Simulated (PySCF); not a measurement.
# C3H8O4SSi: results and run times by method

C3H8O4SSi (SMILES CS(=O)(=O)CC(=O)O[SiH3]) has 17 atoms, and is taken here as neutral and with spin multiplicity 1. An NMR calculation at the PBE0/pcSseg-1 level (207 basis functions) took 1.8 min in PySCF, on 1 thread of an Intel Xeon at 2.5 GHz. Every run below took under five minutes.

Neighbour distances include: S–O 1.46 Å, C–S 1.78 to 1.82 Å, Si–O 1.73 Å, C–O 1.21 to 1.32 Å. NMR calculations, computed with PySCF 2.14.0 (with in-house routines). Settings: pcSseg-1 (207 functions); density fitting. Each one ran with 1 thread of an Intel Xeon at 2.5 GHz.

| Method | Mean C shielding (ppm) | Mean H shielding (ppm) | HOMO–LUMO gap (eV) | Wall time | Notes |
| --- | --- | --- | --- | --- | --- |
| CAM-B3LYP | 86.5 | 27.54 | 10.11 | 2.1 min |  |
| PBE0 | 91.1 | 27.43 | 7.56 | 1.8 min | also field gradients |

No ratio is drawn from the two times, since the runs differ in settings.

Times are wall-clock times, each measured once on a host shared with other jobs, which makes it rough. Results belong to these settings; their convergence is not shown here.
